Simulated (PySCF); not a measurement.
# C3H14AlNOSi: results and run times by method

C3H14AlNOSi (SMILES C[N+](C)(C)[AlH2-][O][SiH3]) has 21 atoms, and is taken here as neutral and with spin multiplicity 1. An NMR calculation at the PBE0/pcSseg-1 level (203 basis functions) finished in 30 s in PySCF, on 1 thread of an Arm Neoverse V2.

Neighbour distances include: Si–O 1.63 Å, Al–O 1.74 Å, Al–N 2.06 Å, C–N 1.47 Å. NMR calculations, run with PySCF 2.14.0 (with in-house routines). Settings: pcSseg-1 (203 functions); density fitting. Each run used 1 thread of an Arm Neoverse V2.

| Method | Mean C shielding (ppm) | Mean H shielding (ppm) | HOMO–LUMO gap (eV) | Wall time | Notes |
| --- | --- | --- | --- | --- | --- |
| KT2 | 136.5 | 27.91 | 5.64 | 40 s |  |
| PBE0 | 138.5 | 28.09 | 7.88 | 30 s | also field gradients |

No ratio is drawn from the two times, since the runs differ in settings.

Times are wall-clock times, each measured once on a shared host, where other jobs can slow it. Results belong to these settings; their convergence is not shown here.
